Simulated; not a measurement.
# AlSi2H2OCl at 2 levels of theory: results, times and hardware

AlSi2H2OCl has 7 atoms, and is taken here as neutral and with spin multiplicity 1. A run at the r²SCAN-D4/def2-SVP level (96 basis functions) needed 7.8 s, on 1 thread of an AMD EPYC (Zen 3).

Neighbour distances: Al–Cl 2.07 Å, Al–Si 2.44 to 2.54 Å, Si–O 1.60 to 1.71 Å, Si–H 1.49 to 1.50 Å. Single points, computed with an electronic-structure code. Hardware for each run: 1 thread of an AMD EPYC (Zen 3).
- r²SCAN-D4 (def2-SVP, 96 functions; no search from other starts): 7.8 s; energy −1357.46337 hartree, HOMO–LUMO gap 0.84 eV
- HF (STO-3G, 43 functions): 0.94 s; energy −1339.81794 hartree

No cost ratio is given, since the runs differ in settings.

The r²SCAN-D4/def2-SVP run was launched with `dft run input.yaml --threads 1 --pin off --max-ram 2610MiB --events-out events.jsonl --progress --plain --runs-dir runs`.

Each time is the wall time of a single run on a host shared with other jobs, which makes it rough. The program was a development build of December 2026, and later builds may differ in speed. Unless noted, its times include a search for a lower state from other starts. The results hold for the settings shown, and need not be converged.
